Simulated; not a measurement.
How long does CCSD(T) take for C4H7FSi?

C4H7FSi (SMILES C=C=CC[SiH2]F) has 13 atoms, and is taken here as neutral and with spin multiplicity 1. A run at the CCSD(T)/def2-SVP level (123 basis functions) needed 18 s, on 2 threads of an Intel Xeon at 2.7 GHz. Every run below took under a minute.

Neighbour distances include: Si–F 1.64 Å, Si–C 1.89 Å, C–C 1.32 to 1.51 Å, Si–H 1.50 Å. Single points, computed with an electronic-structure code. Each one ran with 2 threads of an Intel Xeon at 2.7 GHz.

Method   Basis                       Energy (hartree)  Correlation energy (hartree)  Wall time  Notes
MP2      def2-TZVPP (295 functions)  −545.05216        −1.01588                      13 s       10 frozen orbitals
CCSD(T)  def2-SVP (123 functions)    −544.52910        −0.89938                      18 s       10 frozen orbitals

No ratio is drawn from the two times, since the runs differ in settings.

Another geometry was used too. Neighbour distances include: Si–F 1.61 Å, Si–C 1.90 Å, C–C 1.29 to 1.50 Å, Si–H 1.45 to 1.46 Å. Single point, computed with an electronic-structure code. Settings: def2-SVP (123 functions); no search from other starts. r²SCAN-D4 took 3.3 s on 2 threads of an Intel Xeon at 2.7 GHz. Result: energy −545.51268 hartree.

The CCSD(T)/def2-SVP run was launched with:
    dft run input.yaml --threads 2 --pin off --max-ram 4350MiB --events-out events.jsonl --progress --plain --runs-dir runs

Each time is the wall time of a single run on a shared host, where other jobs can slow it. The times of the program are those of a development build of December 2026. Unless noted, its times include a search for a lower state from other starts. The results hold for the settings shown, and need not be converged.
